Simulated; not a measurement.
What BLYP and CCSD(T) cost for CH9GaGeOSi

CH9GaGeOSi has 14 atoms, and is taken here as neutral and with spin multiplicity 1. A run at the CCSD(T)/def2-TZVPP level (326 basis functions) took 13 s, on one NVIDIA H100 GPU and 2 threads of an AMD EPYC 7R13 (Zen 3). Every run below took under a minute.

Neighbour distances include: Ge–Si 2.38 Å, Ga–Si 2.85 Å, Ga–O 2.24 Å, Ga–C 2.02 Å. Single points, run with an electronic-structure code. Each run used one NVIDIA H100 GPU and 2 threads of an AMD EPYC 7R13 (Zen 3).

Method      Basis                       Energy (hartree)  Correlation energy (hartree)  HOMO–LUMO gap (eV)  Dipole (D)  Wall time  Notes
BLYP-D4     def2-TZVPP (326 functions)  −4410.29247       –                             4.54                –           9.5 s
revPBE-D4   def2-TZVPP (326 functions)  −4409.82736       –                             4.64                –           5.5 s
B97M-V      def2-TZVPP (326 functions)  −4409.35639       –                             5.04                –           6.5 s
r²SCAN-D4   def2-TZVPP (326 functions)  −4410.09622       –                             5.14                1.79        9.0 s      also forces
HSE06-D4    def2-TZVPP (326 functions)  −4409.42519       –                             5.74                –           12 s
PBE0-D4     def2-TZVPP (326 functions)  −4409.43936       –                             6.51                –           4.2 s
r²SCAN0-D4  def2-TZVPP (326 functions)  −4410.03476       –                             6.85                –           7.5 s
PBE-QIDH    def2-TZVPP (326 functions)  −4408.66812       –                             –                   –           7.5 s      25 frozen orbitals
MP2         def2-QZVPP (632 functions)  −4407.31736       −1.59527                      –                   –           13 s       25 frozen orbitals
RPA@PBE     def2-TZVPP (326 functions)  −4407.23950       −1.71274                      –                   –           13 s       25 frozen orbitals
CCSD(T)     def2-TZVPP (326 functions)  −4406.75215       −1.12698                      –                   –           13 s       25 frozen orbitals

No ratio to BLYP-D4/def2-TZVPP is drawn for the higher levels, because of different settings or a GPU on a shared host.

The CCSD(T)/def2-TZVPP run was launched with:
    dft run in.yaml --threads 2 --pin off --events-out ev --progress --plain --max-ram 32768MiB --backend cuda --devices 0, --max-vram 18GiB

Times are wall-clock times, each measured once on a shared host, where other jobs can slow it. Other jobs may have used the GPU too. The program was a development build of December 2026, and later builds may differ in speed. Unless noted, its times include a search for a lower state from other starts. Results belong to these settings; their convergence is not shown here.
